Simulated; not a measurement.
How long does CCSD(T) take for C2H4AlO?

C2H4AlO has 8 atoms, and is taken here as neutral and with spin multiplicity 2. A run at the CCSD(T)/def2-SVP level (80 basis functions) finished in 14 s, on 2 threads of an Intel Xeon at 2.5 GHz (Skylake/Cascade Lake). Every run below took under a minute.

Neighbour distances include: Al–O 1.75 Å, Al–C 2.03 to 2.34 Å, C–O 1.44 Å, C–C 1.55 Å. Single points, run with an electronic-structure code. Settings: unrestricted. Hardware for each run: 2 threads of an Intel Xeon at 2.5 GHz (Skylake/Cascade Lake).

Method   Basis                       Energy (hartree)  Correlation energy (hartree)  Wall time  Notes
MP2      def2-TZVPP (191 functions)  −395.52694        −0.62972                      11 s       8 frozen orbitals
CCSD(T)  def2-SVP (80 functions)     −395.18414        −0.55508                      14 s       8 frozen orbitals

No cost ratio is given, since the runs differ in settings.

Another geometry was used too. Neighbour distances include: Al–O 1.70 Å, Al–C 2.07 to 2.33 Å, C–O 1.43 Å, C–C 1.53 Å. Single point, computed with an electronic-structure code. Settings: def2-SVP (80 functions); unrestricted; no search from other starts. r²SCAN-D4 took 4.2 s on 2 threads of an Intel Xeon at 2.5 GHz (Skylake/Cascade Lake). Result: energy −395.94083 hartree.

The CCSD(T)/def2-SVP run was launched with:
    dft run input.yaml --threads 2 --pin off --max-ram 4350MiB --events-out events.jsonl --progress --plain --runs-dir runs

Times are wall-clock times, each measured once on a shared host, where other jobs can slow it. The times of the program are those of a development build of December 2026. Unless noted, its times include a search for a lower state from other starts. The results hold for the settings shown, and need not be converged.
